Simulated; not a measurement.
# How long does CCSD(T) take for LaHO2?

LaHO2 has 4 atoms, and is taken here with a charge of −1 and with spin multiplicity 2. A run at the CCSD(T)/def2-TZVPD level (132 basis functions) finished in 89 s, on 2 threads of an Arm Neoverse V2, building on an earlier run. Every run below took under five minutes.

Neighbour distances: La–O 2.15 Å, O–O 1.49 Å, La–H 2.16 Å. Single points, run with an electronic-structure code. Settings: def2-TZVPD (132 functions); unrestricted; core potential. Each one ran with 2 threads of an Arm Neoverse V2.
- PBE-D4 (no search from other starts; started from an earlier run): 3.6 s; energy −182.55206 hartree
- r²SCAN-D4 (no search from other starts; started from an earlier run): 8.5 s; energy −182.61661 hartree
- PBE0-D4: 4.4 s; energy −182.50881 hartree
- CCSD(T) (2 frozen orbitals; no search from other starts; started from an earlier run): 89 s; energy −182.21749 hartree, correlation energy −0.75182 hartree

No ratio to PBE-D4 is drawn for r²SCAN-D4, PBE0-D4 or CCSD(T), because of different settings or a start from an earlier run. The highest filled level lies above zero in at least one run, where the extra charge is then held only by the finite basis.

The CCSD(T) run was launched with `dft run in.yaml --threads 2 --pin off --events-out ev --progress --plain --max-ram 4352MiB`.

Times are wall-clock times, each measured once on a host shared with other jobs, which makes it rough. The times of the program are those of a development build of December 2026. Unless noted, its times include a search for a lower state from other starts. The results hold for the settings shown, and need not be converged.
